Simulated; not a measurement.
# ScHO2: results and run times by method

The system is a crystal of composition ScHO2. A relaxation of cell and atoms at the r²SCAN+rVV10 level (8 atoms, 8×8×8 k mesh) needed 59 s, on 4 threads of an Arm Neoverse N1. Every run below took under five minutes.

Starting cell: 8 atoms, space group I4_1/amd, edges of 5.893 Å, angles of 141°, 141° and 56.3°, 10.04 Å³ per atom. Relaxation of cell and atoms, computed with an electronic-structure code. Settings: plane waves to 500 eV with PAW; an 8×8×8 k mesh; no spin polarisation. r²SCAN+rVV10 took 59 s on 4 threads of an Arm Neoverse N1. Result: relaxed volume 10.09 Å³/atom, gap 0.34 eV.

Starting cell: 8 atoms, space group P1, edges of 5.820, 5.867 and 5.811 Å, angles of 140.6°, 140.9° and 56.7°, 9.86 Å³ per atom. Relaxation of cell and atoms, run with an electronic-structure code. Settings: plane waves to 420 eV with PAW; a 6×6×6 k mesh; no spin polarisation. PBEsol took 4.6 min on 4 threads of an Arm Neoverse N1. Result: relaxed volume 10.49 Å³/atom, gap 4.77 eV.

The r²SCAN+rVV10 run was launched with `dft run input.yaml --threads 4 --pin off --max-ram 4608MiB --backend cpu --events-out ev --progress --plain --runs-dir out`.

Each time is the wall time of a single run on a shared host, where other jobs can slow it. The times of the program are those of a development build of December 2026. Gaps are read on the k mesh, which can miss the band edges. The results hold for the settings shown, and need not be converged.
